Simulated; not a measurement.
# CH7B2N at 2 levels of theory: results, times and hardware

CH7B2N has 11 atoms, and is taken here with a charge of +1 and with spin multiplicity 2. A run at the r²SCAN-D4/def2-SVP level (91 basis functions) took 2.3 s, on 2 threads of an Intel Xeon Platinum 8259CL (Cascade Lake). Every run below took under ten seconds.

Neighbour distances include: B–N 1.46 to 1.57 Å, B–C 1.51 Å, B–B 1.67 Å, N–H 1.02 Å. Single points, computed with an electronic-structure code. Settings: unrestricted. Each run used 2 threads of an Intel Xeon Platinum 8259CL (Cascade Lake).

| Method | Basis | Energy (hartree) | Wall time | Notes |
| --- | --- | --- | --- | --- |
| r²SCAN-D4 | def2-SVP (91 functions) | −146.25650 | 2.3 s | no search from other starts |
| HF | STO-3G (27 functions) | −143.73826 | 0.18 s |  |

No ratio is drawn from the two times, since the runs differ in settings.

The r²SCAN-D4/def2-SVP run was launched with `dft run input.yaml --threads 2 --pin off --max-ram 4350MiB --events-out events.jsonl --progress --plain --runs-dir runs`.

Times are wall-clock times, each measured once on a shared host, where other jobs can slow it. The times of the program are those of a development build of December 2026. Unless noted, its times include a search for a lower state from other starts. The results hold for the settings shown, and need not be converged.
